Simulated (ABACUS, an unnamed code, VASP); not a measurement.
# How long does B3LYP take for Pd?

The system is a crystal of composition Pd. A relaxation of cell and atoms at the B3LYP level (1 atom, 6×6×6 k mesh) needed 25 s in the unnamed code, on 2 threads of an Arm Neoverse V1.

Starting cell: 1 atom, space group Fm-3m, edges of 2.753 Å, angles of 60°, 14.75 Å³ per atom. Relaxations of cell and atoms, run with the unnamed code. Settings: no spin polarisation.

| Method | Basis | k mesh | Relaxed volume (Å³/atom) | Gap (eV) | Wall time | Hardware | Notes |
| --- | --- | --- | --- | --- | --- | --- | --- |
| PBE-D4 | PAW, 420 eV | 12×12×12 | 14.90 | none | 1.8 s | 2 threads, Arm Neoverse V2 |  |
| RPBE-D4 | PAW, 420 eV | 12×12×12 | 14.91 | none | 1.8 s | 2 threads, Arm Neoverse V2 |  |
| r²SCAN+rVV10 | PAW, 500 eV | 12×12×12 | 14.70 | none | 7.2 s | 2 threads, Arm Neoverse V1 | also fields on a grid |
| HF | PAW, 420 eV | 6×6×6 | 19.08 | none | 43 s | 2 threads, Intel Xeon Platinum 8488C (Sapphire Rapids) |  |
| B3LYP | PAW, 420 eV | 6×6×6 | 15.70 | none | 25 s | 2 threads, Arm Neoverse V1 |  |
| HSE06 | PAW, 420 eV | 6×6×6 | 14.83 | none | 15 s | 2 threads, Arm Neoverse V1 |  |
| PBE0 | PAW, 420 eV | 6×6×6 | 14.71 | none | 18 s | 2 threads, Arm Neoverse V1 |  |

No ratio to PBE-D4 is drawn for the higher levels, since the runs differ in hardware and settings.

The cell is the same as at the start above. Single points, run with VASP 6.6.1. Settings: plane waves to 520 eV with PAW (Pd).

| Method | k mesh | Gap (eV) | Pressure (GPa) | Hardware | Notes |
| --- | --- | --- | --- | --- | --- |
| LDA+SOC | 12×12×12 | – | −8.3 | 1 MPI rank, Intel Xeon Platinum 8259CL (Cascade Lake) | noncollinear spin; also populations |
| r²SCAN+SOC | 12×12×12 | – | 2.9 | 1 MPI rank, Intel Xeon Platinum 8259CL (Cascade Lake) | noncollinear spin; also populations |
| HF | 6×6×6 | none | 12.8 | 1 MPI rank, Intel Xeon Platinum 8259CL (Cascade Lake) | no spin polarisation |
| PBE0 | 8×8×8 | none | 2.9 | 1 MPI rank, AMD EPYC 7R13 (Zen 3) | no spin polarisation |

Another cell: 1 atom, space group Fm-3m, edges of 2.742 Å, angles of 60°, 14.57 Å³ per atom. Single points with forces and populations, computed with the unnamed code. Settings: a 13×13×13 k mesh; no spin polarisation.

| Method | Basis | Gap (eV) | Wall time | Hardware |
| --- | --- | --- | --- | --- |
| PBE | PAW, 420 eV | none | 1.8 s | 1 × NVIDIA H100 + 2 threads, AMD EPYC 7R13 (Zen 3) |
| r²SCAN | PAW, 500 eV | none | 2.3 s | 1 × NVIDIA GB300 + 8 threads, Arm Neoverse V2 |
| PBE0 | PAW, 420 eV | none | 15 s | 1 × NVIDIA H100 + 2 threads, AMD EPYC 7R13 (Zen 3) |

No ratio to PBE is drawn for r²SCAN or PBE0, because of different hardware or settings or a GPU on a shared host.

Cell: 1 atom, space group Fm-3m, edges of 2.753 Å, angles of 60°, 14.75 Å³ per atom. Single points with stress, computed with ABACUS 3.10.1. Settings: no spin polarisation.

| Method | Basis | k mesh | Gap (eV) | Pressure (GPa) | Hardware |
| --- | --- | --- | --- | --- | --- |
| LDA | GBRV ultrasoft 1.5 LDA, 544 eV | 10×10×10 | none | −7.6 | 4 MPI ranks, Intel Xeon 6975P-C (Granite Rapids) |
| r²SCAN | SG15 ONCV 1.2 PBE, 1293 eV | 8×8×8 | none | 1.5 | 4 MPI ranks, AMD EPYC 7R13 (Zen 3) |

The B3LYP run was launched with `dft run input.yaml --threads 2 --pin off --max-ram 5632MiB --backend cpu --events-out ev --progress --plain --runs-dir out`.

Each time is the wall time of a single run on a shared host, where other jobs can slow it. Other jobs may have used the GPU too. The times of the unnamed code are those of a development build of December 2026. The 6×6×6 mesh is coarse, and a denser one would cost more. Results belong to these settings; their convergence is not shown here.
